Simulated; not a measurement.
# The cost of calculations on CH2FO

CH2FO (SMILES C=O.[F-]) has 5 atoms, and is taken here with a charge of −1 and with spin multiplicity 1. A run at the CCSD(T)/def2-TZVPPD level (151 basis functions) took 20 s, on 2 threads of an Arm Neoverse V1.

Neighbour distances: C–O 1.26 Å, C–H 1.12 Å. No bond of normal length joins F and CH2O, which come within 2.39 Å. Single points, run with an electronic-structure code. Settings: def2-TZVPPD (151 functions). Each run used 2 threads of an Arm Neoverse V1.

| Method | Energy (hartree) | Correlation energy (hartree) | HOMO–LUMO gap (eV) | Wall time | Notes |
| --- | --- | --- | --- | --- | --- |
| PBE-D4 | −214.24879 | – | – | 0.95 s |  |
| r²SCAN-D4 | −214.35709 | – | – | 2.0 s |  |
| B3LYP-D4 | −214.47280 | – | – | 1.4 s |  |
| PBE0-D4 | −214.23114 | – | 5.52 | 1.2 s |  |
| ωB97M-V | −214.39077 | – | – | 4.0 s |  |
| CCSD(T) | −214.09723 | −0.72488 | – | 20 s | 3 frozen orbitals |

With matching settings and hardware, ωB97M-V took about 2.0 times as long as r²SCAN-D4, and CCSD(T) about 9.7 times.

The CCSD(T) run was launched with `dft run in.yaml --threads 2 --pin off --events-out ev --progress --plain --max-ram 5222MiB`.

Each time is the wall time of a single run on a host shared with other jobs, which makes it rough. The program was a development build of December 2026, and later builds may differ in speed. Unless noted, its times include a search for a lower state from other starts. The results hold for the settings shown, and need not be converged.
